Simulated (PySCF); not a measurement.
# How long does PBE0 take for C8H14O?

C8H14O (SMILES OC1CCCC2CCC12) has 23 atoms, and is taken here as neutral and with spin multiplicity 1. A run at the PBE0/def2-SVP level (196 basis functions) needed 27 s in PySCF, on 1 thread of an Arm Neoverse N1.

Neighbour distances: C–O 1.41 Å, C–C 1.52 to 1.55 Å, O–H 0.96 Å, C–H 1.09 to 1.10 Å. NMR calculation, run with PySCF 2.14.0 (with in-house routines). Settings: 6-31G* (154 functions); density fitting. B97-2 took 39 s on 1 thread of an Arm Neoverse N1. Result: mean C shielding 159.3 ppm, mean H shielding 30.74 ppm, HOMO–LUMO gap 9.15 eV.

The geometry is the same as above. Single point, run with PySCF 2.14.0 (with in-house routines). Settings: def2-SVP (196 functions); density fitting. PBE0 took 27 s on 1 thread of an Arm Neoverse N1. Result: energy −387.74898 hartree, HOMO–LUMO gap 8.78 eV, dipole 1.68 D.

Each time is the wall time of a single run on a shared host, where other jobs can slow it. The results hold for the settings shown, and need not be converged.
